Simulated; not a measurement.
How long does r²SCAN take for GeH2Se2F2?

GeH2Se2F2 (SMILES F[Se][GeH]([F])[SeH]) has 7 atoms, and is taken here as neutral and with spin multiplicity 1. A run at the r²SCAN-D4/def2-SVP level (134 basis functions) took 3.6 s, on 2 threads of an Arm Neoverse V1. Every run below took under ten seconds.

Neighbour distances include: Ge–Se 2.36 to 2.38 Å, Se–F 1.84 Å, Ge–F 1.79 Å, Se–H 1.44 Å. Single points, run with an electronic-structure code. Hardware for each run: 2 threads of an Arm Neoverse V1.

Method     Basis                     Energy (hartree)  HOMO–LUMO gap (eV)  Wall time  Notes
r²SCAN-D4  def2-SVP (134 functions)  −7079.94403       2.53                3.6 s      no search from other starts
HF         STO-3G (66 functions)     −6996.13660       –                   0.70 s

No cost ratio is given, since the runs differ in settings.

The r²SCAN-D4/def2-SVP run was launched with:
    dft run input.yaml --threads 2 --pin off --max-ram 6090MiB --events-out events.jsonl --progress --plain --runs-dir runs

Each time is the wall time of a single run on a host shared with other jobs, which makes it rough. The program was a development build of December 2026, and later builds may differ in speed. Unless noted, its times include a search for a lower state from other starts. Results belong to these settings; their convergence is not shown here.
